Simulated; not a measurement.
# What PBE and CCSDT(Q) cost for CHGaO

CHGaO has 4 atoms, and is taken here as neutral and with spin multiplicity 3, which need not be its ground state. A run at the CCSDT(Q)/cc-pVDZ level (60 basis functions) took 71 s, on 1 thread of an Arm Neoverse V1. Every run below took under five minutes.

Neighbour distances: Ga–C 1.93 Å, C–O 1.15 Å, Ga–H 1.56 Å. Single points, computed with an electronic-structure code. Settings: cc-pVDZ (60 functions); unrestricted. Each run used 1 thread of an Arm Neoverse V1.

| Method | Energy (hartree) | Correlation energy (hartree) | Dipole (D) | Wall time | Notes |
| --- | --- | --- | --- | --- | --- |
| PBE | −2038.26172 | – | – | 1.8 s |  |
| r²SCAN | −2038.60958 | – | 0.44 | 5.5 s | also forces |
| HF | −2036.47325 | – | – | 1.8 s |  |
| B3LYP | −2038.72454 | – | – | 2.9 s |  |
| r²SCANh | −2038.59024 | – | – | 6.0 s |  |
| ωB97X-V | −2038.44977 | – | – | 11 s |  |
| B2PLYP | −2038.15634 | – | – | 4.2 s | 16 frozen orbitals |
| MP2 | −2036.81387 | −0.34061 | – | 6.0 s | 16 frozen orbitals; no search from other starts; also forces |
| RPA@PBE | −2036.98326 | −0.55582 | – | 4.1 s | 16 frozen orbitals |
| CCSD(T) | −2036.84498 | −0.37173 | – | 12 s | 16 frozen orbitals; also forces |
| CCSDT(Q) | −2036.84754 | −0.37429 | – | 71 s | 16 frozen orbitals |

No ratio to PBE is drawn for the higher levels, because of different settings or searches for a lower state. CCSDT(Q) lies 2.56 millihartree below CCSD(T).

The CCSDT(Q) run was launched with `dft run in.yaml --threads 1 --pin off --events-out ev --progress --plain --max-ram 2393MiB`.

Times are wall-clock times, each measured once on a host shared with other jobs, which makes it rough. The times of the program are those of a development build of December 2026. Unless noted, its times include a search for a lower state from other starts. The results hold for the settings shown, and need not be converged.
